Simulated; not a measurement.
# Timings for LiH2: PBE, full CI and more

LiH2 has 3 atoms, and is taken here with a charge of −1 and with spin multiplicity 3, which need not be its ground state. A run at the full CI/aug-cc-pVTZ level (92 basis functions) needed 93 s, on 1 thread of an AMD EPYC 7B13 (Zen 3). Every run below took under five minutes.

Neighbour distances: Li–H 1.99 Å. The geometry need not be a minimum. Single points, run with an electronic-structure code. Each run used 1 thread of an AMD EPYC 7B13 (Zen 3).

| Method | Basis | Energy (hartree) | Correlation energy (hartree) | Wall time | Notes |
| --- | --- | --- | --- | --- | --- |
| BLYP | aug-cc-pVTZ (92 functions) | −8.64538 | – | 9.5 s | unrestricted |
| PBE | aug-cc-pVTZ (92 functions) | −8.62839 | – | 8.5 s | unrestricted |
| r²SCAN | aug-cc-pVTZ (92 functions) | −8.64946 | – | 15 s | unrestricted |
| HF | aug-cc-pVTZ (92 functions) | −8.54946 | – | 1.5 s | unrestricted |
| B3LYP | aug-cc-pVTZ (92 functions) | −8.66947 | – | 8.5 s | unrestricted |
| PBE0 | aug-cc-pVTZ (92 functions) | −8.63392 | – | 8.5 s | unrestricted |
| ωB97M-V | aug-cc-pVTZ (92 functions) | −8.62191 | – | 40 s | unrestricted |
| B2PLYP | aug-cc-pVTZ (92 functions) | −8.63097 | – | 41 s | 1 frozen orbital; unrestricted |
| MP2 | x2c-TZVPPall (47 functions) | −8.59102 | −0.06955 | 0.12 s | no frozen orbitals; unrestricted; no search from other starts |
| RPA@PBE | aug-cc-pVTZ (92 functions) | −8.66280 | −0.11875 | 34 s | 1 frozen orbital; unrestricted |
| CCSD(T) | aug-cc-pVTZ (92 functions) | −8.59915 | −0.04968 | 47 s | 1 frozen orbital; unrestricted |
| CCSDT | def2-SVP (19 functions) | −8.53544 | −0.04388 | 1.2 s | no frozen orbitals; unrestricted |
| CCSDT(Q) | aug-cc-pVTZ (92 functions) | −8.59931 | −0.04984 | 2.4 min | 1 frozen orbital; unrestricted |
| full CI | aug-cc-pVTZ (92 functions) | −8.59930 | – | 93 s | 1 frozen orbital; restricted open-shell |

No ratio to PBE/aug-cc-pVTZ is drawn for the higher levels, because of different settings or searches for a lower state. The highest filled level lies above zero in at least one run, where the extra charge is then held only by the finite basis. CCSDT(Q)/aug-cc-pVTZ lies 0.16 millihartree below CCSD(T)/aug-cc-pVTZ.

The full CI/aug-cc-pVTZ run was launched with `dft run in.yaml --threads 1 --pin off --events-out ev --progress --plain --max-ram 2393MiB`.

Each time is the wall time of a single run on a shared host, where other jobs can slow it. The times of the program are those of a development build of December 2026. Unless noted, its times include a search for a lower state from other starts. The results hold for the settings shown, and need not be converged.
